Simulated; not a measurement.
# CHBClSn: results and run times by method

CHBClSn has 5 atoms, and is taken here with a charge of +1 and with spin multiplicity 1. A run at the r²SCAN-D4/def2-SVP level (77 basis functions) finished in 3.3 s, on 1 thread of an Arm Neoverse V2. Every run below took under ten seconds.

Neighbour distances: Sn–Cl 2.35 Å, B–C 1.32 Å, C–H 1.08 Å. No bond of normal length joins CHB and SnCl, which come within 2.90 Å. Single points, run with an electronic-structure code. Each one ran with 1 thread of an Arm Neoverse V2.
- r²SCAN-D4 (def2-SVP, 77 functions; no search from other starts; core potential): 3.3 s; energy −737.38183 hartree, HOMO–LUMO gap 0.35 eV
- HF (STO-3G, 47 functions): 1.4 s; energy −6479.75711 hartree

No ratio is drawn from the two times, since the runs differ in settings.

The r²SCAN-D4/def2-SVP run was launched with `dft run input.yaml --threads 1 --pin off --max-ram 2610MiB --events-out events.jsonl --progress --plain --runs-dir runs`.

Each time is the wall time of a single run on a host shared with other jobs, which makes it rough. The times of the program are those of a development build of December 2026. Unless noted, its times include a search for a lower state from other starts. The results hold for the settings shown, and need not be converged.
